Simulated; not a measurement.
# Si21H32O: results and run times by method

Si21H32O has 54 atoms, and is taken here as neutral and with spin multiplicity 1. A run at the RPA@PBE/def2-SVP level (552 basis functions) finished in 13 s, on one NVIDIA H100 GPU and 2 threads of an AMD EPYC 7R13 (Zen 3), building on an earlier run.

Neighbour distances: Si–Si 2.34 to 2.39 Å, Si–O 1.80 to 1.87 Å, Si–H 1.50 to 1.52 Å. Single points, computed with an electronic-structure code. Settings: no search from other starts. Each run used one NVIDIA H100 GPU and 2 threads of an AMD EPYC 7R13 (Zen 3).

| Method | Basis | Energy (hartree) | Correlation energy (hartree) | HOMO–LUMO gap (eV) | Dipole (D) | Wall time | Notes |
| --- | --- | --- | --- | --- | --- | --- | --- |
| PBE-D4 | def2-SVP (552 functions) | −6168.88679 | – | 1.55 | 5.69 | 14 s | density fitting; started from an earlier run; also forces |
| r²SCAN-D4 | def2-SVP (552 functions) | −6171.49269 | – | 1.79 | – | 15 s | density fitting; started from an earlier run |
| HF | 6-31G (346 functions) | −6159.97587 | – | 7.99 | – | 8.5 s |  |
| PBE0 | 6-31G* (456 functions) | −6170.99295 | – | – | – | 12 s | density fitting |
| r²SCANh-D4 | def2-SVP (552 functions) | −6171.45947 | – | 2.34 | – | 14 s | density fitting; started from an earlier run |
| ωB97M-V | def2-SVP (552 functions) | −6171.48089 | – | 6.53 | – | 19 s | density fitting; started from an earlier run |
| B2PLYP | def2-SVP (552 functions) | −6169.15048 | – | – | – | 22 s | 106 frozen orbitals; density fitting; started from an earlier run |
| MP2 | def2-SVP (552 functions) | −6161.42250 | −2.28953 | – | – | 10 s | 106 frozen orbitals; started from an earlier run |
| RPA@PBE | def2-SVP (552 functions) | −6163.11969 | −4.26406 | – | – | 13 s | 106 frozen orbitals; started from an earlier run |

No ratio to PBE-D4/def2-SVP is drawn for the higher levels, since the runs differ in settings.

The RPA@PBE/def2-SVP run was launched with `dft run in.yaml --threads 2 --pin off --events-out ev --progress --plain --max-ram 32768MiB --backend cuda --devices 0, --max-vram 18GiB`.

Times are wall-clock times, each measured once on a host shared with other jobs, which makes it rough. Other jobs may have used the GPU too. The program was a development build of December 2026, and later builds may differ in speed. The results hold for the settings shown, and need not be converged.
